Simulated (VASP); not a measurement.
# PtTl2Pb6: results and run times by method

The system is a crystal of composition PtTl2Pb6. A run at the r²SCAN level (9 atoms, 5×5×5 k mesh) took 13 min in VASP, with 1 MPI rank on an AMD EPYC (Zen 5).

Cell: 9 atoms, space group Fm-3m, edges of 7.094 Å, angles of 60°, 28.05 Å³ per atom. Single point with forces, stress and fields on a grid, computed with VASP 6.6.1. Settings: plane waves to 500 eV with PAW (Pb_d, Pt, Tl_d); a 5×5×5 k mesh; no spin polarisation. PBE took 4.0 min with 1 MPI rank on an Intel Xeon. Result: no gap, pressure 23.9 GPa, largest force 7.934 eV/Å.

The forces show that the atoms are well away from equilibrium.

Another cell: 9 atoms, space group Fm-3m, edges of 7.257 Å, angles of 60°, 30.03 Å³ per atom. Single point with forces and stress, computed with VASP 6.6.1. Settings: plane waves to 550 eV with PAW (Pb_d, Pt, Tl_d); a 5×5×5 k mesh; no spin polarisation. r²SCAN took 13 min with 1 MPI rank on an AMD EPYC (Zen 5). Result: no gap, pressure 15.2 GPa, largest force 5.965 eV/Å.

The forces show that the atoms are well away from equilibrium. The time of r²SCAN includes a first step with PBE, which took 2.9 min.

Each step of the r²SCAN run was launched with `mpirun -np 1 vasp_std > vasp.out`.

Times are wall-clock times, each measured once on a shared host, where other jobs can slow it. Results belong to these settings; their convergence is not shown here.
